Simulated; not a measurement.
# What PBE and r²SCAN cost for KAlCH2O5

The system is a crystal of composition KAlCH2O5. A run at the r²SCAN level (20 atoms, 4×4×4 k mesh) took 43 s, on 1 thread of an Intel Xeon Platinum 8375C (Ice Lake). Every run below took under a minute.

Cell: 20 atoms, space group Cmcm, edges of 6.815, 6.815 and 5.722 Å, angles of 90°, 90° and 123.4°, 11.09 Å³ per atom. Single points with forces, stress, populations and field gradients, run with an electronic-structure code. Settings: a 4×4×4 k mesh; no spin polarisation. Each run used 1 thread of an Intel Xeon Platinum 8375C (Ice Lake).
- PBE (plane waves to 420 eV with PAW): 22 s; gap 5.10 eV, pressure −0.1 GPa, largest force 0.198 eV/Å
- r²SCAN (plane waves to 500 eV with PAW): 43 s; gap 5.71 eV, pressure −4.3 GPa, largest force 0.692 eV/Å

No cost ratio is given, since the runs differ in settings.

The r²SCAN run was launched with `dft run input.yaml --threads 1 --pin off --max-ram 2560MiB --backend cpu --events-out ev --progress --plain --runs-dir out`.

Times are wall-clock times, each measured once on a host shared with other jobs, which makes it rough. The program was a development build of December 2026, and later builds may differ in speed. Gaps are read on the k mesh, which can miss the band edges. The results hold for the settings shown, and need not be converged.
